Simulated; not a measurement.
# What PBE and PBE0 cost for WO2F2

WO2F2 has 5 atoms, and is taken here with a charge of +1 and with spin multiplicity 2. A run at the PBE0-D4/def2-TZVP level (164 basis functions) needed 2.9 s, on 4 threads of an Arm Neoverse V2, building on an earlier run. Every run below took under ten seconds.

Neighbour distances: W–F 1.87 Å, W–O 1.71 Å. Single points, run with an electronic-structure code. Settings: def2-TZVP (164 functions); unrestricted; no search from other starts; core potential; started from an earlier run. Hardware for each run: 4 threads of an Arm Neoverse V2.

| Method | Energy (hartree) | Wall time |
| --- | --- | --- |
| PBE-D4 | −416.91135 | 2.2 s |
| r²SCAN-D4 | −417.07818 | 4.7 s |
| PBE0-D4 | −416.80801 | 2.9 s |

No ratio to PBE-D4 is drawn for r²SCAN-D4 or PBE0-D4, because of a start from an earlier run.

The PBE0-D4 run was launched with `dft run in.yaml --threads 4 --pin off --events-out ev --progress --plain --max-ram 3916MiB`.

Each time is the wall time of a single run on a host shared with other jobs, which makes it rough. The times of the program are those of a development build of December 2026. The results hold for the settings shown, and need not be converged.
